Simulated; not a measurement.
# The cost of calculations on CH4AlSi

CH4AlSi has 7 atoms, and is taken here as neutral and with spin multiplicity 2. A run at the CCSD(T)/def2-TZVPP level (171 basis functions) finished in 57 s, on 2 threads of an Intel Xeon Platinum 8259CL (Cascade Lake). Every run below took under a minute.

Neighbour distances include: Si–C 1.71 Å, Al–C 1.92 Å, Si–H 1.48 to 1.49 Å, Al–H 1.61 Å. Single points, computed with an electronic-structure code. Settings: def2-TZVPP (171 functions); unrestricted. Each one ran with 2 threads of an Intel Xeon Platinum 8259CL (Cascade Lake).

| Method | Energy (hartree) | Correlation energy (hartree) | Wall time | Notes |
| --- | --- | --- | --- | --- |
| PBE-D4 | −572.02564 | – | 3.9 s |  |
| r²SCAN-D4 | −572.28724 | – | 9.5 s |  |
| B3LYP-D4 | −572.42295 | – | 5.0 s |  |
| PBE0-D4 | −572.07989 | – | 6.0 s |  |
| ωB97M-V | −572.29515 | – | 13 s |  |
| CCSD(T) | −571.38752 | −0.39698 | 57 s | 11 frozen orbitals |

No ratio to PBE-D4 is drawn for the higher levels, because of different settings or searches for a lower state.

The CCSD(T) run was launched with `dft run in.yaml --threads 2 --pin off --events-out ev --progress --plain --max-ram 4352MiB`.

Each time is the wall time of a single run on a shared host, where other jobs can slow it. The program was a development build of December 2026, and later builds may differ in speed. Unless noted, its times include a search for a lower state from other starts. The results hold for the settings shown, and need not be converged.
